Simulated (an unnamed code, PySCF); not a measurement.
# The cost of calculations on C5H12S

C5H12S (SMILES CCSC(C)C) has 18 atoms, and is taken here as neutral and with spin multiplicity 1. A run at the CCSD(T)/def2-TZVPP level (365 basis functions) finished in 17 s in the unnamed code, on one NVIDIA H100 GPU and 2 threads of an AMD EPYC 7R13 (Zen 3).

Neighbour distances: C–S 1.81 to 1.82 Å, C–C 1.52 Å, C–H 1.09 to 1.10 Å. Single points, computed with the unnamed code. Each run used one NVIDIA H100 GPU and 2 threads of an AMD EPYC 7R13 (Zen 3).

| Method | Basis | Energy (hartree) | Correlation energy (hartree) | HOMO–LUMO gap (eV) | Dipole (D) | Wall time | Notes |
| --- | --- | --- | --- | --- | --- | --- | --- |
| LDA | def2-TZVPP (365 functions) | −592.77641 | – | 4.85 | – | 9.5 s |  |
| BLYP-D4 | def2-TZVPP (365 functions) | −595.93899 | – | 4.85 | – | 9.5 s |  |
| B97M-V | def2-TZVPP (365 functions) | −595.94557 | – | 5.47 | – | 11 s |  |
| r²SCAN-D4 | def2-TZVPP (365 functions) | −595.88858 | – | 5.56 | 1.62 | 11 s | also forces |
| BHLYP-D4 | def2-TZVPP (365 functions) | −595.92202 | – | 8.87 | – | 10 s |  |
| HSE06-D4 | def2-TZVPP (365 functions) | −595.64489 | – | 6.26 | – | 11 s |  |
| PBE0-D4 | def2-TZVPP (365 functions) | −595.66614 | – | 7.04 | – | 10 s |  |
| B2PLYP | def2-TZVPP (365 functions) | −595.71583 | – | – | – | 9.0 s | 10 frozen orbitals |
| MP2 | def2-QZVPP (715 functions) | −595.10127 | −1.13716 | – | – | 10 s | 10 frozen orbitals |
| RPA@PBE | def2-TZVPP (365 functions) | −595.68699 | −1.80447 | – | – | 4.6 s | 10 frozen orbitals |
| CCSD(T) | def2-TZVPP (365 functions) | −595.12741 | −1.18406 | – | – | 17 s | 10 frozen orbitals |

No ratio to LDA/def2-TZVPP is drawn for the higher levels, because of different settings or a GPU on a shared host.

Another geometry was used too. Neighbour distances: C–S 1.81 to 1.83 Å, C–C 1.52 Å, C–H 1.10 Å. NMR calculations, run with PySCF 2.14.0 (with in-house routines). Settings: pcSseg-1 (169 functions); density fitting. Each run used 1 thread of an Intel Xeon at 2.5 GHz.

| Method | Mean C shielding (ppm) | Mean H shielding (ppm) | HOMO–LUMO gap (eV) | Notes |
| --- | --- | --- | --- | --- |
| PBE | 151.2 | 29.63 | 5.02 |  |
| WP04 | 143.3 | 30.05 | 6.55 | continuum solvent, chloroform |

The CCSD(T)/def2-TZVPP run was launched with `dft run in.yaml --threads 2 --pin off --events-out ev --progress --plain --max-ram 32768MiB --backend cuda --devices 0, --max-vram 18GiB`.

Each time is the wall time of a single run on a host shared with other jobs, which makes it rough. Other jobs may have used the GPU too. The unnamed code was a development build of December 2026, and later builds may differ in speed. Unless noted, its times include a search for a lower state from other starts. Results belong to these settings; their convergence is not shown here.
